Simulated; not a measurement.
What PBE and PBE0 cost for Al9P10H26

Al9P10H26 has 45 atoms, and is taken here with a charge of +2 and with spin multiplicity 2. A run at the PBE0-D4/def2-TZVP level (859 basis functions) took 17 s, on one NVIDIA H100 GPU and 2 threads of an AMD EPYC 7R13 (Zen 3). Every run below took under a minute.

Neighbour distances: Al–P 2.35 to 2.50 Å, P–H 1.43 Å, Al–H 1.59 to 1.62 Å. Single points, run with an electronic-structure code. Settings: def2-TZVP (859 functions); unrestricted; no search from other starts; density fitting. Each one ran with one NVIDIA H100 GPU and 2 threads of an AMD EPYC 7R13 (Zen 3).

Method   Energy (hartree)  Wall time  Notes
LDA      −5588.87136       17 s       started from an earlier run
PBE-D4   −5608.33643       23 s       started from an earlier run
PBE0-D4  −5608.85574       17 s

No ratio to PBE-D4 is drawn for PBE0-D4, since the runs differ in settings.

The PBE0-D4 run was launched with:
    dft run in.yaml --threads 2 --pin off --events-out ev --progress --plain --max-ram 32768MiB --backend cuda --devices 0, --max-vram 18GiB

Times are wall-clock times, each measured once on a shared host, where other jobs can slow it. Other jobs may have used the GPU too. The times of the program are those of a development build of December 2026. Results belong to these settings; their convergence is not shown here.
